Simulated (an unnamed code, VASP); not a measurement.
# Timings for K4Ta3NbO12: PBEsol and HSE06

The system is an interface cell of composition K4Ta3NbO12. A run at the HSE06 level (20 atoms, 4×4×1 k mesh) took 41 s in the unnamed code, on 7 threads of an Arm Neoverse V2.

Cell: 20 atoms, edges of 3.985, 3.985 and 15.945 Å, angles of 90°. Single point with forces, populations and analysis of states, computed with the unnamed code. Settings: plane waves to 420 eV with PAW; a 4×4×1 k mesh; no spin polarisation. HSE06 took 41 s on 7 threads of an Arm Neoverse V2. Result: gap 2.90 eV, largest force 0.118 eV/Å.

The cell is the same as above. Single point with forces and stress, computed with VASP 6.6.1. Settings: plane waves to 520 eV with PAW (K_sv, Nb_sv, O, Ta_pv); a 5×5×1 k mesh; no spin polarisation; PBEsol with 1 MPI rank on an AMD EPYC (Zen 5). Result: gap 1.63 eV, largest force 0.089 eV/Å.

The HSE06 run was launched with `dft run in.yaml --threads 7 --pin off --max-ram 13300MiB --runs-dir r --events-out ev --progress --plain`.

Each time is the wall time of a single run on a shared host, where other jobs can slow it. The unnamed code was a development build of December 2026, and later builds may differ in speed. Gaps lie between the cell's highest filled and lowest empty level on the k mesh. Results belong to these settings; their convergence is not shown here.
